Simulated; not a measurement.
# The cost of calculations on GeI3Cl

GeI3Cl has 5 atoms, and is taken here as neutral and with spin multiplicity 3, which need not be its ground state. A run at the CCSD(T)/def2-SVP level (128 basis functions) needed 4.6 min, on 2 threads of an Arm Neoverse V2. Every run below took under five minutes.

Neighbour distances: I–I 3.27 Å, Ge–I 2.59 to 2.97 Å, Ge–Cl 2.18 Å. Single points, computed with an electronic-structure code. Settings: unrestricted; core potential. Hardware for each run: 2 threads of an Arm Neoverse V2.

| Method | Basis | Energy (hartree) | Correlation energy (hartree) | Wall time | Notes |
| --- | --- | --- | --- | --- | --- |
| MP2 | def2-TZVPP (240 functions) | −3426.85128 | −1.90001 | 71 s | 26 frozen orbitals |
| CCSD(T) | def2-SVP (128 functions) | −3425.23719 | −0.74111 | 4.6 min | 26 frozen orbitals |

No cost ratio is given, since the runs differ in settings.

The CCSD(T)/def2-SVP run was launched with `dft run input.yaml --threads 2 --pin off --max-ram 6090MiB --events-out events.jsonl --progress --plain --runs-dir runs`.

Each time is the wall time of a single run on a shared host, where other jobs can slow it. The program was a development build of December 2026, and later builds may differ in speed. Unless noted, its times include a search for a lower state from other starts. The results hold for the settings shown, and need not be converged.
